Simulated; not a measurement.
What PBE and r²SCAN cost for SrCu2Ga

The system is a crystal of composition SrCu2Ga. A relaxation of cell and atoms at the r²SCAN level (4 atoms, 12×12×12 k mesh) finished in 7.3 min, on 1 thread of an Arm Neoverse V1.

Starting cell: 4 atoms, space group R-3m, edges of 5.853 Å, angles of 42.8°, 20.96 Å³ per atom. Relaxation of cell and atoms, run with an electronic-structure code. Further output: fields on a grid. Settings: plane waves to 500 eV with PAW; a 12×12×12 k mesh; no spin polarisation. r²SCAN took 7.3 min on 1 thread of an Arm Neoverse V1. Result: relaxed volume 20.73 Å³/atom, no gap.

Starting cell: 4 atoms, space group R-3m, edges of 5.879 Å, angles of 42.1°, 20.70 Å³ per atom. Relaxation of cell and atoms, computed with an electronic-structure code. Settings: plane waves to 420 eV with PAW; a 15×15×15 k mesh; no spin polarisation. PBE took 2.4 min on 1 thread of an Intel Xeon 6975P-C (Granite Rapids). Result: relaxed volume 21.34 Å³/atom, no gap.

The r²SCAN run was launched with:
    dft run input.yaml --threads 1 --pin off --max-ram 2560MiB --backend cpu --events-out ev --progress --plain --runs-dir out

Each time is the wall time of a single run on a shared host, where other jobs can slow it. The program was a development build of December 2026, and later builds may differ in speed. The results hold for the settings shown, and need not be converged.
